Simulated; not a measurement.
# What PBE and PBE0 cost for CH3BSSi

CH3BSSi has 7 atoms, and is taken here as neutral and with spin multiplicity 1. A geometry optimisation at the PBE0-D4/def2-TZVP level (154 basis functions) finished in 62 s, on 2 threads of an Intel Xeon Platinum 8488C (Sapphire Rapids). Every run below took under five minutes.

Neighbour distances at the start include: B–S 1.81 Å, Si–C 1.75 Å, B–Si 1.98 Å, B–C 1.56 Å. Geometry optimisation, computed with an electronic-structure code. Settings: def2-TZVP (154 functions). PBE0-D4 took 62 s on 2 threads of an Intel Xeon Platinum 8488C (Sapphire Rapids). Result: energy −752.07103 hartree, dipole 1.16 D.

Neighbour distances at the start include: B–S 1.80 Å, Si–C 1.75 Å, B–Si 2.14 Å, B–C 1.46 Å. Geometry optimisation, run with an electronic-structure code. Settings: def2-SVP (79 functions). PBE-D4 took 8.0 s on 2 threads of an Intel Xeon Platinum 8488C (Sapphire Rapids). Result: energy −751.64252 hartree, dipole 3.01 D.

The PBE0-D4/def2-TZVP run was launched with `dft run in.yaml --threads 2 --pin off --events-out ev --progress --plain --max-ram 4352MiB`.

Times are wall-clock times, each measured once on a shared host, where other jobs can slow it. The program was a development build of December 2026, and later builds may differ in speed. Unless noted, its times include a search for a lower state from other starts. Results belong to these settings; their convergence is not shown here.
